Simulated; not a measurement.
# How long does CCSDT(Q) take for CGeSi?

CGeSi has 3 atoms, and is taken here as neutral and with spin multiplicity 1. A run at the CCSDT(Q)/cc-pVDZ level (59 basis functions) finished in 13 s, on 1 thread of an Arm Neoverse V1. Every run below took under a minute.

Neighbour distances: Ge–Si 2.39 Å, Ge–C 1.98 Å, Si–C 1.74 Å. Single points, computed with an electronic-structure code. Settings: cc-pVDZ (59 functions). Each one ran with 1 thread of an Arm Neoverse V1.

| Method | Energy (hartree) | Correlation energy (hartree) | Wall time | Notes |
| --- | --- | --- | --- | --- |
| PBE | −2403.93397 | – | 6.0 s | unrestricted |
| revPBE | −2404.21747 | – | 7.0 s | unrestricted |
| r²SCAN | −2404.37135 | – | 24 s | unrestricted |
| HF | −2402.00336 | – | 6.0 s | unrestricted |
| B3LYP | −2404.49814 | – | 5.5 s | unrestricted |
| PBE0 | −2404.00241 | – | 10 s | unrestricted |
| ωB97M-V | −2404.29956 | – | 17 s | unrestricted |
| B2PLYP | −2403.85803 | – | 18 s | 20 frozen orbitals; unrestricted |
| MP2 | −2402.25367 | −0.25040 | 3.4 s | 20 frozen orbitals; unrestricted; no search from other starts; density fitting; also forces |
| RPA@PBE | −2402.43744 | −0.48474 | 10 s | 20 frozen orbitals; unrestricted |
| SC-NEVPT2(8,8) | −2402.27163 | – | 12 s | frozen core |
| CCSD(T) | −2402.31904 | −0.31568 | 39 s | 20 frozen orbitals; unrestricted |
| CCSDT(Q) | −2402.32691 | −0.33927 | 13 s | 20 frozen orbitals |

With matching settings and hardware, CCSDT(Q) took about 1.1 times as long as SC-NEVPT2(8,8). No ratio to SC-NEVPT2(8,8) is drawn for CCSD(T), since the runs differ in settings. ⟨S²⟩ of the unrestricted determinant reaches 0.89, against 0.00 for a pure spin state. The T1 diagnostic reaches 0.095, so coupled cluster is less dependable here than usual.

The CCSDT(Q) run was launched with `dft run in.yaml --threads 1 --pin off --events-out ev --progress --plain --max-ram 2393MiB`.

Times are wall-clock times, each measured once on a host shared with other jobs, which makes it rough. The program was a development build of December 2026, and later builds may differ in speed. Unless noted, its times include a search for a lower state from other starts. The results hold for the settings shown, and need not be converged.
